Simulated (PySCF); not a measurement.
# The cost of calculations on C7H8O

C7H8O (SMILES C#CC1C2CCOC12) has 16 atoms, and is taken here as neutral and with spin multiplicity 1. A run at the B3LYP/def2-SVP level (152 basis functions) took 9.3 s in PySCF, on 1 thread of an Intel Xeon Platinum 8488C (Sapphire Rapids).

Neighbour distances: C–O 1.39 to 1.42 Å, C–C 1.20 to 1.54 Å, C–H 1.05 to 1.10 Å. NMR calculation with field gradients, computed with PySCF 2.14.0 (with in-house routines). Settings: pcSseg-1 (176 functions); density fitting; continuum solvent, dimethylsulfoxide. B97-2 took 23 s on 1 thread of an Intel Xeon Platinum 8488C (Sapphire Rapids). Result: mean C shielding 134.3 ppm, mean H shielding 29.13 ppm, HOMO–LUMO gap 7.52 eV.

The geometry is the same as above. Single point, computed with PySCF 2.14.0 (with in-house routines). Settings: def2-SVP (152 functions); density fitting; continuum solvent, dimethylsulfoxide. B3LYP took 9.3 s on 1 thread of an Intel Xeon Platinum 8488C (Sapphire Rapids). Result: energy −346.41631 hartree, HOMO–LUMO gap 7.44 eV, dipole 2.21 D.

Each time is the wall time of a single run on a shared host, where other jobs can slow it. The results hold for the settings shown, and need not be converged.
